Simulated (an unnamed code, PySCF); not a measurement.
# How long does CCSD(T) take for C4H9OPS?

C4H9OPS (SMILES CC(=O)P(C)(C)=S) has 16 atoms, and is taken here as neutral and with spin multiplicity 1. A run at the CCSD(T)/def2-SVP level (151 basis functions) needed 38 s in the unnamed code, on 4 threads of an Arm Neoverse V1.

Neighbour distances include: P–S 1.96 Å, C–P 1.84 to 1.93 Å, C–O 1.21 Å, C–C 1.50 Å. Single points, run with the unnamed code. Hardware for each run: 4 threads of an Arm Neoverse V1.
- MP2 (def2-TZVPP, 365 functions; 15 frozen orbitals): 12 s; energy −971.23690 hartree, correlation energy −1.24416 hartree
- CCSD(T) (def2-SVP, 151 functions; 15 frozen orbitals): 38 s; energy −970.55594 hartree, correlation energy −1.09706 hartree

No cost ratio is given, since the runs differ in settings.

Another geometry was used too. Neighbour distances include: P–S 1.95 Å, C–P 1.82 to 1.91 Å, C–O 1.20 Å, C–C 1.49 Å. NMR calculation, computed with PySCF 2.14.0 (with in-house routines). Settings: pcSseg-1 (178 functions); density fitting; ωB97X-D. Result: mean C shielding 108.9 ppm, mean H shielding 29.55 ppm, HOMO–LUMO gap 8.49 eV.

Another geometry was used too. Neighbour distances include: P–S 1.94 Å, C–P 1.84 to 1.90 Å, C–O 1.20 Å, C–C 1.48 Å. Single point, computed with the unnamed code. Settings: def2-SVP (151 functions); no search from other starts. r²SCAN-D4 took 2.4 s on 4 threads of an Arm Neoverse V1. Result: energy −972.05558 hartree.

The CCSD(T)/def2-SVP run was launched with `dft run input.yaml --threads 4 --pin off --max-ram 7830MiB --events-out events.jsonl --progress --plain --runs-dir runs`.

Each time is the wall time of a single run on a shared host, where other jobs can slow it. The unnamed code was a development build of December 2026, and later builds may differ in speed. Unless noted, its times include a search for a lower state from other starts. Results belong to these settings; their convergence is not shown here.
